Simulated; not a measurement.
# The cost of calculations on CH3OSn

CH3OSn has 6 atoms, and is taken here with a charge of −1 and with spin multiplicity 1. A run at the CCSD(T)/def2-TZVPPD level (184 basis functions) needed 78 s, on 2 threads of an Arm Neoverse V2. Every run below took under five minutes.

Neighbour distances: C–O 1.13 Å, Sn–H 1.80 Å. No bond of normal length joins CO and SnH3, which come within 2.94 Å. Single points, run with an electronic-structure code. Settings: def2-TZVPPD (184 functions); core potential. Each run used 2 threads of an Arm Neoverse V2.

| Method | Energy (hartree) | Correlation energy (hartree) | HOMO–LUMO gap (eV) | Wall time | Notes |
| --- | --- | --- | --- | --- | --- |
| PBE-D4 | −329.33887 | – | – | 2.0 s |  |
| r²SCAN-D4 | −329.48916 | – | – | 3.7 s |  |
| B3LYP-D4 | −329.56336 | – | – | 3.1 s |  |
| PBE0-D4 | −329.34503 | – | 3.62 | 2.7 s |  |
| ωB97M-V | −329.38599 | – | – | 11 s |  |
| CCSD(T) | −328.62380 | −0.76030 | – | 78 s | 6 frozen orbitals |

On like hardware and at like settings, r²SCAN-D4 took about 1.8 times as long as PBE-D4, ωB97M-V about 5.2 times and CCSD(T) about 39 times.

The CCSD(T) run was launched with `dft run in.yaml --threads 2 --pin off --events-out ev --progress --plain --max-ram 4352MiB`.

Times are wall-clock times, each measured once on a shared host, where other jobs can slow it. The program was a development build of December 2026, and later builds may differ in speed. Unless noted, its times include a search for a lower state from other starts. The results hold for the settings shown, and need not be converged.
